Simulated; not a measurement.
# Si2O5 at 3 levels of theory: results, times and hardware

Si2O5 has 7 atoms, and is taken here as neutral and with spin multiplicity 1. A run at the B3LYP-D4/def2-TZVPD level (286 basis functions) needed 4.2 s, on 4 threads of an Intel Xeon Platinum 8488C (Sapphire Rapids), building on an earlier run. Every run below took under ten seconds.

Neighbour distances: Si–O 1.58 to 1.66 Å. Single points, run with an electronic-structure code. Settings: def2-TZVPD (286 functions); no search from other starts. Each run used 4 threads of an Intel Xeon Platinum 8488C (Sapphire Rapids).
- PBE-D4 (started from an earlier run): 2.4 s; energy −954.67829 hartree, HOMO–LUMO gap 0.24 eV
- B3LYP-D4 (started from an earlier run): 4.2 s; energy −955.33752 hartree, HOMO–LUMO gap 0.94 eV
- PBE0-D4: 4.2 s; energy −954.63264 hartree, HOMO–LUMO gap 1.12 eV

No ratio to PBE-D4 is drawn for B3LYP-D4 or PBE0-D4, because of different settings or a start from an earlier run.

The B3LYP-D4 run was launched with `dft run in.yaml --threads 4 --pin off --events-out ev --progress --plain --max-ram 4787MiB`.

Each time is the wall time of a single run on a shared host, where other jobs can slow it. The program was a development build of December 2026, and later builds may differ in speed. Results belong to these settings; their convergence is not shown here.
